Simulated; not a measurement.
What PBE and CCSD(T) cost for CH4OSi2

CH4OSi2 has 8 atoms, and is taken here as neutral and with spin multiplicity 1. A run at the CCSD(T)/def2-TZVPP level (202 basis functions) finished in 19 s, on 2 threads of an AMD EPYC 9R45 (Zen 5). Every run below took under a minute.

Neighbour distances include: Si–Si 2.32 Å, Si–O 1.51 Å, Si–C 1.91 Å, Si–H 1.52 Å. Single points, run with an electronic-structure code. Settings: def2-TZVPP (202 functions). Hardware for each run: 2 threads of an AMD EPYC 9R45 (Zen 5).

Method     Energy (hartree)  Correlation energy (hartree)  HOMO–LUMO gap (eV)  Wall time  Notes
PBE-D4     −694.33621        –                             –                   0.85 s
r²SCAN-D4  −694.63879        –                             –                   1.5 s
B3LYP-D4   −694.80737        –                             –                   1.1 s
PBE0-D4    −694.38035        –                             3.95                1.1 s
ωB97M-V    −694.66607        –                             –                   3.1 s
CCSD(T)    −693.63965        −0.70920                      –                   19 s       12 frozen orbitals

At the same numerical settings on the same kind of machine, ωB97M-V took about 2.1 times as long as r²SCAN-D4, and CCSD(T) about 12 times.

The CCSD(T) run was launched with:
    dft run in.yaml --threads 2 --pin off --events-out ev --progress --plain --max-ram 4352MiB

Each time is the wall time of a single run on a shared host, where other jobs can slow it. The program was a development build of December 2026, and later builds may differ in speed. Unless noted, its times include a search for a lower state from other starts. Results belong to these settings; their convergence is not shown here.
